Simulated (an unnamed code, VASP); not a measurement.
# The cost of calculations on Cs2SrS2

The system is a crystal of composition Cs2SrS2. A relaxation of cell and atoms at the r²SCAN+rVV10 level (10 atoms, 6×6×2 k mesh) took 81 s in the unnamed code, on 4 threads of an Arm Neoverse V2.

Starting cell: 10 atoms, space group P6_3/mmc, edges of 4.415, 4.415 and 22.171 Å, angles of 90°, 90° and 120°, 37.43 Å³ per atom. Relaxation of cell and atoms, run with the unnamed code. Settings: plane waves to 500 eV with PAW; a 6×6×2 k mesh; no spin polarisation. r²SCAN+rVV10 took 81 s on 4 threads of an Arm Neoverse V2. Result: relaxed volume 36.31 Å³/atom, gap 1.80 eV.

The cell is the same as at the start above. Single point with forces and stress, computed with VASP 6.6.1. Settings: plane waves to 500 eV with PAW (Cs_sv, S, Sr_sv); a 6×6×2 k mesh; no spin polarisation; PBEsol. Result: gap 1.07 eV, pressure 0.1 GPa, largest force 0.026 eV/Å.

The r²SCAN+rVV10 run was launched with `dft run input.yaml --threads 4 --pin off --max-ram 4608MiB --backend cpu --events-out ev --progress --plain --runs-dir out`.

Times are wall-clock times, each measured once on a host shared with other jobs, which makes it rough. The unnamed code was a development build of December 2026, and later builds may differ in speed. Gaps are read on the k mesh, which can miss the band edges. Results belong to these settings; their convergence is not shown here.
